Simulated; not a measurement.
What PBE and HSE06 cost for B4AsP3

The system is a crystal of composition B4AsP3. A run at the HSE06 level (8 atoms, 6×6×4 k mesh) took 2.9 min, on 4 threads of an Arm Neoverse V2.

Cell: 8 atoms, space group Cm, edges of 5.630, 5.630 and 5.632 Å, angles of 99.6°, 99.6° and 33.6°, 12.15 Å³ per atom. Single points with forces, stress and bands on a path, run with an electronic-structure code. Settings: no spin polarisation. Each one ran with 4 threads of an Arm Neoverse V2.

Method  Basis        k mesh  Gap (eV)  Pressure (GPa)  Largest force (eV/Å)  Wall time
PBE     PAW, 420 eV  8×8×6   1.18      1.5             0.077                 9.7 s
r²SCAN  PAW, 500 eV  8×8×6   1.35      0.0             0.002                 16 s
HSE06   PAW, 420 eV  6×6×4   1.92      −1.3            0.014                 2.9 min
PBE0    PAW, 420 eV  6×6×4   2.61      −1.4            0.016                 3.0 min

No ratio to PBE is drawn for r²SCAN, HSE06 or PBE0, since the runs differ in settings.

Starting cell: 8 atoms, space group Cm, edges of 5.648, 5.648 and 5.651 Å, angles of 99.6°, 99.6° and 33.6°, 12.27 Å³ per atom. Relaxation of cell and atoms, computed with an electronic-structure code. Settings: plane waves to 500 eV with PAW; an 8×8×4 k mesh; no spin polarisation. r²SCAN took 34 s on 4 threads of an Arm Neoverse V2. Result: relaxed volume 12.15 Å³/atom, gap 1.35 eV.

The HSE06 run was launched with:
    dft run input.yaml --threads 4 --pin off --max-ram 6451MiB --backend cpu --events-out ev --progress --plain --runs-dir out

Times are wall-clock times, each measured once on a host shared with other jobs, which makes it rough. The program was a development build of December 2026, and later builds may differ in speed. Gaps are read on the k mesh, which can miss the band edges. Results belong to these settings; their convergence is not shown here.
